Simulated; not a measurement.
# What PBE0 and CCSD(T) cost for C4H7Li

C4H7Li has 12 atoms, and is taken here as neutral and with spin multiplicity 1. A run at the CCSD(T)/def2-SVP level (100 basis functions) needed 7.5 s, on 2 threads of an Arm Neoverse V2. Every run below took under ten seconds.

Neighbour distances: C–C 1.41 to 1.52 Å, Li–C 2.05 to 2.06 Å, C–H 1.09 to 1.10 Å. Single points, run with an electronic-structure code. Hardware for each run: 2 threads of an Arm Neoverse V2.

| Method | Basis | Energy (hartree) | Correlation energy (hartree) | HOMO–LUMO gap (eV) | Dipole (D) | Wall time | Notes |
| --- | --- | --- | --- | --- | --- | --- | --- |
| PBE0 | def2-TZVPD (228 functions) | −163.97672 | – | 3.95 | 3.39 | 6.9 s | also forces |
| MP2 | def2-TZVPP (241 functions) | −163.75006 | −0.73114 | – | – | 4.8 s | 4 frozen orbitals |
| CCSD(T) | def2-SVP (100 functions) | −163.48390 | −0.64194 | – | – | 7.5 s | 4 frozen orbitals |

No ratio to PBE0/def2-TZVPD is drawn for MP2/def2-TZVPP or CCSD(T)/def2-SVP, since the runs differ in settings.

The CCSD(T)/def2-SVP run was launched with `dft run input.yaml --threads 2 --pin off --max-ram 4350MiB --events-out events.jsonl --progress --plain --runs-dir runs`.

Each time is the wall time of a single run on a host shared with other jobs, which makes it rough. The times of the program are those of a development build of December 2026. Unless noted, its times include a search for a lower state from other starts. The results hold for the settings shown, and need not be converged.
